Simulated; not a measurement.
# C6H16Cl2HfN2: results and run times by method

C6H16Cl2HfN2 has 27 atoms, and is taken here as neutral and with spin multiplicity 3, which need not be its ground state. A run at the B2PLYP/def2-SVPD level (377 basis functions) took 10 s, on one NVIDIA H100 GPU and 11 threads of an AMD EPYC 7R13 (Zen 3).

Neighbour distances include: Hf–Cl 2.38 Å, Hf–N 2.01 to 2.02 Å, Hf–C 2.92 to 3.12 Å, C–N 1.44 to 1.46 Å. Single points, computed with an electronic-structure code. Settings: unrestricted. Each run used one NVIDIA H100 GPU and 11 threads of an AMD EPYC 7R13 (Zen 3).

| Method | Basis | Energy (hartree) | Dipole (D) | Wall time | Notes |
| --- | --- | --- | --- | --- | --- |
| B3LYP5 | ANO-RCC-VTZP (636 functions) | −16351.28014 | 6.78 | 29 s | also forces |
| B2PLYP | def2-SVPD (377 functions) | −1314.94934 | – | 10 s | 18 frozen orbitals; core potential |

No ratio is drawn from the two times, since the runs differ in settings.

The B2PLYP/def2-SVPD run was launched with `dft run in.yaml --threads 11 --pin off --events-out ev --progress --plain --max-ram 120832MiB --backend cuda --devices 0, --max-vram 75GiB`.

Times are wall-clock times, each measured once on a shared host, where other jobs can slow it. The times of the program are those of a development build of December 2026. Unless noted, its times include a search for a lower state from other starts. Results belong to these settings; their convergence is not shown here.
